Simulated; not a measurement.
# The cost of calculations on C4H4O

C4H4O (SMILES C=C1CC1=O) has 9 atoms, and is taken here as neutral and with spin multiplicity 1. A run at the CCSD(T)/def2-TZVPP level (211 basis functions) finished in 1.8 min, on 2 threads of an Arm Neoverse V1. Every run below took under five minutes.

Neighbour distances: C–O 1.19 Å, C–C 1.32 to 1.51 Å, C–H 1.08 to 1.09 Å. Single points, run with an electronic-structure code. Each run used 2 threads of an Arm Neoverse V1.

| Method | Basis | Energy (hartree) | Correlation energy (hartree) | HOMO–LUMO gap (eV) | Dipole (D) | Wall time | Notes |
| --- | --- | --- | --- | --- | --- | --- | --- |
| LDA | def2-TZVPP (211 functions) | −228.07581 | – | 2.33 | – | 1.6 s |  |
| revPBE-D4 | def2-TZVPP (211 functions) | −230.00630 | – | 2.41 | – | 2.5 s |  |
| B97M-V | def2-TZVPP (211 functions) | −230.02894 | – | 3.03 | – | 11 s |  |
| r²SCAN-D4 | def2-TZVPP (211 functions) | −229.91479 | – | 2.79 | 3.17 | 6.0 s | also forces |
| HSE06-D4 | def2-TZVPP (211 functions) | −229.76680 | – | 4.04 | – | 3.4 s |  |
| PBE0-D4 | def2-TZVPP (211 functions) | −229.77925 | – | 4.82 | – | 3.1 s |  |
| ωB97X-V | def2-TZVPP (211 functions) | −229.96844 | – | 9.45 | – | 8.5 s |  |
| PBE-QIDH | def2-TZVPP (211 functions) | −229.72984 | – | – | – | 7.0 s | 5 frozen orbitals |
| MP2 | def2-QZVPP (405 functions) | −229.56914 | −0.91404 | – | – | 27 s | 5 frozen orbitals |
| RPA@PBE | def2-TZVPP (211 functions) | −229.94936 | −1.35727 | – | – | 6.5 s | 5 frozen orbitals |
| CCSD(T) | def2-TZVPP (211 functions) | −229.56551 | −0.92014 | – | – | 1.8 min | 5 frozen orbitals |

At the same numerical settings on the same kind of machine, PBE-QIDH/def2-TZVPP took about 4.5 times as long as LDA/def2-TZVPP, RPA@PBE/def2-TZVPP about 4.2 times and CCSD(T)/def2-TZVPP about 70 times. No ratio to LDA/def2-TZVPP is drawn for r²SCAN-D4/def2-TZVPP or MP2/def2-QZVPP, since the runs differ in settings.

The CCSD(T)/def2-TZVPP run was launched with `dft run in.yaml --threads 2 --pin off --events-out ev --progress --plain --max-ram 4352MiB`.

Times are wall-clock times, each measured once on a shared host, where other jobs can slow it. The program was a development build of December 2026, and later builds may differ in speed. Unless noted, its times include a search for a lower state from other starts. Results belong to these settings; their convergence is not shown here.
